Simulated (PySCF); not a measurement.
# C10H9BO2 at 2 levels of theory: results, times and hardware

C10H9BO2 (SMILES C#Cc1cc(C)cc2c1COB2O) has 22 atoms, and is taken here as neutral and with spin multiplicity 1. An NMR calculation at the PBE0/pcSseg-1 level (266 basis functions) finished in 61 s in PySCF, on 2 threads of an Intel Xeon Platinum 8259CL (Cascade Lake).

Neighbour distances include: C–O 1.42 Å, B–O 1.35 to 1.37 Å, C–C 1.21 to 1.50 Å, B–C 1.56 Å. NMR calculations, run with PySCF 2.14.0 (with in-house routines). Settings: pcSseg-1 (266 functions); density fitting. Each one ran with 2 threads of an Intel Xeon Platinum 8259CL (Cascade Lake).

| Method | Mean C shielding (ppm) | Mean H shielding (ppm) | HOMO–LUMO gap (eV) | Wall time | Notes |
| --- | --- | --- | --- | --- | --- |
| KT2 | 80.2 | 26.77 | 3.80 | 92 s |  |
| PBE0 | 73.4 | 26.77 | 5.55 | 61 s | also field gradients |

No cost ratio is given, since the runs differ in settings.

Times are wall-clock times, each measured once on a host shared with other jobs, which makes it rough. The results hold for the settings shown, and need not be converged.
